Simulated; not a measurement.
# How long does CCSDT(Q) take for GeSiHO?

GeSiHO has 4 atoms, and is taken here as neutral and with spin multiplicity 2. A run at the CCSDT(Q)/cc-pVTZ level (121 basis functions) took 1.8 min, on one NVIDIA H100 GPU and 2 threads of an AMD EPYC 7R13 (Zen 3). Every run below took under five minutes.

Neighbour distances: Ge–Si 2.37 Å, Ge–O 2.06 Å, Si–O 1.59 Å, Ge–H 1.55 Å. Single points, run with an electronic-structure code.

| Method | Basis | Energy (hartree) | Correlation energy (hartree) | Wall time | Hardware | Notes |
| --- | --- | --- | --- | --- | --- | --- |
| PBE | cc-pVTZ (121 functions) | −2441.82780 | – | 10 s | 1 × NVIDIA H100 + 2 threads, AMD EPYC 7R13 (Zen 3) | unrestricted |
| r²SCAN | cc-pVTZ (121 functions) | −2442.29017 | – | 12 s | 1 × NVIDIA H100 + 2 threads, AMD EPYC 7R13 (Zen 3) | unrestricted |
| HF | cc-pVTZ (121 functions) | −2439.77809 | – | 17 s | 1 thread, AMD EPYC 7R13 (Zen 3) | unrestricted |
| B3LYP | cc-pVTZ (121 functions) | −2442.42646 | – | 6.5 s | 1 × NVIDIA H100 + 2 threads, AMD EPYC 7R13 (Zen 3) | unrestricted |
| PBE0 | cc-pVTZ (121 functions) | −2441.89364 | – | 5.5 s | 1 × NVIDIA H100 + 2 threads, AMD EPYC 7R13 (Zen 3) | unrestricted |
| ωB97M-V | cc-pVTZ (121 functions) | −2442.20931 | – | 14 s | 1 × NVIDIA H100 + 2 threads, AMD EPYC 7R13 (Zen 3) | unrestricted |
| B2PLYP | cc-pVTZ (121 functions) | −2441.78343 | – | 8.5 s | 1 × NVIDIA H100 + 2 threads, AMD EPYC 7R13 (Zen 3) | 20 frozen orbitals; unrestricted |
| MP2 | cc-pVDZ (64 functions) | −2440.02235 | −0.37032 | 13 s | 1 thread, AMD EPYC | 15 frozen orbitals; restricted open-shell |
| RPA@PBE | cc-pVTZ (121 functions) | −2440.44653 | −0.72430 | 13 s | 1 × NVIDIA H100 + 2 threads, AMD EPYC 7R13 (Zen 3) | 20 frozen orbitals; unrestricted |
| CCSD(T) | cc-pVTZ (121 functions) | −2440.25107 | −0.47296 | 20 s | 1 × NVIDIA H100 + 2 threads, AMD EPYC 7R13 (Zen 3) | 20 frozen orbitals; unrestricted |
| CCSDT(Q) | cc-pVTZ (121 functions) | −2440.25448 | −0.47635 | 1.8 min | 1 × NVIDIA H100 + 2 threads, AMD EPYC 7R13 (Zen 3) | 20 frozen orbitals; unrestricted |

No ratio to PBE/cc-pVTZ is drawn for the higher levels, because of different hardware or settings or searches for a lower state. CCSDT(Q)/cc-pVTZ lies 3.41 millihartree below CCSD(T)/cc-pVTZ.

Another geometry was used too. Neighbour distances: Ge–Si 2.37 Å, Ge–O 2.08 Å, Si–O 1.57 Å, Ge–H 1.64 Å. The geometry need not be a minimum. Single points, computed with an electronic-structure code. Settings: cc-pVDZ (64 functions). Each one ran with 1 thread of an AMD EPYC.

| Method | Energy (hartree) | Wall time | Notes |
| --- | --- | --- | --- |
| PBE | −2441.70875 | 7.0 s | unrestricted |
| MRCISD+Q(9,9) | −2440.03654 | 49 s | frozen core; restricted open-shell |

No cost ratio is given, since the runs differ in settings.

The CCSDT(Q)/cc-pVTZ run was launched with `dft run in.yaml --threads 2 --pin off --events-out ev --progress --plain --max-ram 24576MiB --backend cuda --devices 0, --max-vram 18GiB`.

Times are wall-clock times, each measured once on a shared host, where other jobs can slow it. Other jobs may have used the GPU too. The program was a development build of December 2026, and later builds may differ in speed. Unless noted, its times include a search for a lower state from other starts. Results belong to these settings; their convergence is not shown here.
